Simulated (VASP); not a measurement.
**Pb: elastic constants with PBE**

Crystal: Pb.

```
Pb
1.0
     0.00000    2.47502    2.47502
     2.47502    0.00000    2.47502
     2.47502    2.47502    0.00000
Pb
1
Direct
  0.00000 0.00000 0.00000
```

- Program: VASP 6.6.1
- Task: elastic constants
- Functional: PBE
- Potentials or basis: VASP PAW PBE potentials, release 64 (Pb_d)
- Cutoff: 600 eV
- k mesh: 7 × 7 × 7
- Occupations: fermi-dirac, width 0.05 eV
- Spin: no spin polarisation
- Dipole correction: no
- Ions in elastic constants: relaxed
- Further INCAR settings: ALGO = Fast; EDIFF = 1e-08; IBRION = 6; POTIM = 0.015; NSW = 1; ISIF = 3

```
Elastic constants C11, C12, C44 : 68, 47, 31 GPa
Voigt bulk modulus              : 54 GPa
```

Elastic tensor in Voigt notation (GPa, in the Cartesian axes of the cell as first typed):
```
68 47 47  0  0  0
47 68 47  0  0  0
47 47 68  0  0  0
 0  0  0 31  0  0
 0  0  0  0 31  0
 0  0  0  0  0 31
```

Clamped-ion elastic tensor (GPa):
```
68 47 47  0  0  0
47 68 47  0  0  0
47 47 68  0  0  0
 0  0  0 31  0  0
 0  0  0  0 31  0
 0  0  0  0  0 31
```

Run time: 3.7 min on 1 thread of Intel(R) Xeon(R) Platinum 8488C (Sapphire Rapids), on a shared host, peak memory 0.21 GiB.

Note on the elastic constants: the cell is under a pressure of 2.9 GPa, the mean of the first three numbers on OUTCAR's first "in kB" line. VASP's IBRION = 6 tables leave the pressure out of the nine constants of the upper-left block (C11, C12, …, C33). This is a convention, and it matters only for a stressed cell: the moduli and the test of stability need the slopes of stress against strain, which include it. So 2.9 GPa was added to those nine, and the others, such as C44, are unchanged. That makes C11 68 GPa in place of 65, and the Voigt bulk modulus 54 GPa in place of 51.

Caveat: the cell is under stress, which shifts elastic constants. The run has no spin-orbit coupling, so splittings on Pb are missing.
